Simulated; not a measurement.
# The cost of calculations on NaAlSiH4

NaAlSiH4 has 7 atoms, and is taken here as neutral and with spin multiplicity 1. A run at the CCSD(T)/def2-TZVPP level (172 basis functions) finished in 23 s, on 2 threads of an Arm Neoverse V2.

Neighbour distances: Al–Si 2.35 Å, Na–Si 2.81 Å, Si–H 1.49 Å, Al–H 1.60 Å. Single points, run with an electronic-structure code. Settings: def2-TZVPP (172 functions). Each run used 2 threads of an Arm Neoverse V2.
- PBE-D4: 2.0 s; energy −696.20431 hartree
- r²SCAN-D4: 3.7 s; energy −696.52187 hartree
- B3LYP-D4: 2.8 s; energy −696.68095 hartree
- PBE0-D4: 2.4 s; energy −696.27137 hartree, HOMO–LUMO gap 3.36 eV
- ωB97M-V: 9.0 s; energy −696.53701 hartree
- CCSD(T) (11 frozen orbitals): 23 s; energy −695.46665 hartree, correlation energy −0.44901 hartree

At the same numerical settings on the same kind of machine, r²SCAN-D4 took about 1.8 times as long as PBE-D4, ωB97M-V about 4.5 times and CCSD(T) about 12 times.

The CCSD(T) run was launched with `dft run in.yaml --threads 2 --pin off --events-out ev --progress --plain --max-ram 4352MiB`.

Times are wall-clock times, each measured once on a shared host, where other jobs can slow it. The times of the program are those of a development build of December 2026. Unless noted, its times include a search for a lower state from other starts. Results belong to these settings; their convergence is not shown here.
